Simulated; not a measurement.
What r²SCAN and PBE0 cost for CH3FSSiZn

CH3FSSiZn (SMILES F[CH]1S[SiH2][Zn]1) has 8 atoms, and is taken here as neutral and with spin multiplicity 1. A geometry optimisation at the PBE0-D4/def2-TZVP level (202 basis functions) finished in 19 s, on 4 threads of an AMD EPYC 9R45 (Zen 5). Every run below took under five minutes.

Neighbour distances at the start include: Zn–Si 2.46 Å, Zn–C 2.14 Å, Si–S 2.17 Å, C–S 1.77 Å. Geometry optimisations, computed with an electronic-structure code.

Method     Basis                      Energy (hartree)  Dipole (D)  Wall time  Hardware
r²SCAN-D4  def2-SVP (110 functions)   −2606.09138       3.25        1.7 min    2 threads, Intel Xeon Platinum 8259CL (Cascade Lake)
PBE0-D4    def2-TZVP (202 functions)  −2606.24189       3.13        19 s       4 threads, AMD EPYC 9R45 (Zen 5)

No ratio is drawn from the two times, since the runs differ in hardware and settings.

The PBE0-D4/def2-TZVP run was launched with:
    dft run in.yaml --threads 4 --pin off --events-out ev --progress --plain --max-ram 10444MiB

Times are wall-clock times, each measured once on a shared host, where other jobs can slow it. The program was a development build of December 2026, and later builds may differ in speed. Unless noted, its times include a search for a lower state from other starts. Results belong to these settings; their convergence is not shown here.
